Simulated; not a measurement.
# The cost of calculations on Ge4Si4H16

Ge4Si4H16 has 24 atoms, and is taken here with a charge of +1 and with spin multiplicity 2. A run at the PBE0-D4/def2-SVP level (280 basis functions) needed 84 s, on 4 threads of an Arm Neoverse V1. Every run below took under ten minutes.

Neighbour distances include: Ge–Ge 2.43 Å, Ge–Si 2.38 to 2.39 Å, Si–Si 2.34 Å, Ge–H 1.54 Å. Single points, computed with an electronic-structure code. Settings: def2-SVP (280 functions); unrestricted; no search from other starts. Hardware for each run: 4 threads of an Arm Neoverse V1.
- PBE-D4 (started from an earlier run): 64 s; energy −9472.06120 hartree
- B97M-V (started from an earlier run): 7.0 min; energy −9472.07942 hartree
- PBE0-D4: 84 s; energy −9472.40082 hartree

No ratio to PBE-D4 is drawn for B97M-V or PBE0-D4, because of different settings or a start from an earlier run.

The PBE0-D4 run was launched with `dft run in.yaml --threads 4 --pin off --events-out ev --progress --plain --max-ram 6963MiB`.

Times are wall-clock times, each measured once on a host shared with other jobs, which makes it rough. The program was a development build of December 2026, and later builds may differ in speed. The results hold for the settings shown, and need not be converged.
